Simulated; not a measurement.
# MoSi17N24: results and run times by method

The system is a supercell of composition MoSi17N24 with a charge of +2 per cell. A run at the HSE06 level (42 atoms, 1×1×1 shifted k mesh) finished in 8.8 s, on one NVIDIA GB300 GPU and 8 threads of an Arm Neoverse V2. Every run below took under ten seconds.

Cell: 42 atoms, edges of 7.625, 7.625 and 8.731 Å, angles of 90°, 90° and 120°, 10.47 Å³ per atom. Single points with forces, populations and analysis of states, run with an electronic-structure code. Settings: a 1×1×1 shifted k mesh; no spin polarisation; symmetry off. Each one ran with one NVIDIA GB300 GPU and 8 threads of an Arm Neoverse V2.
- r²SCAN (plane waves to 500 eV with PAW): 2.9 s; gap 1.63 eV, largest force 0.163 eV/Å
- HSE06 (plane waves to 420 eV with PAW): 8.8 s; gap 2.55 eV, largest force 0.527 eV/Å

No ratio is drawn from the two times, since the runs differ in settings.

The HSE06 run was launched with `dft run in.yaml --threads 8 --pin off --max-ram 76000MiB --runs-dir r --events-out ev --progress --plain --backend cuda --devices 0,`.

Each time is the wall time of a single run on a host shared with other jobs, which makes it rough. Other jobs may have used the GPU too. The times of the program are those of a development build of December 2026. Gaps lie between the cell's highest filled and lowest empty level on the k mesh. The 1×1×1 mesh is coarse, and a denser one would cost more. Results belong to these settings; their convergence is not shown here.
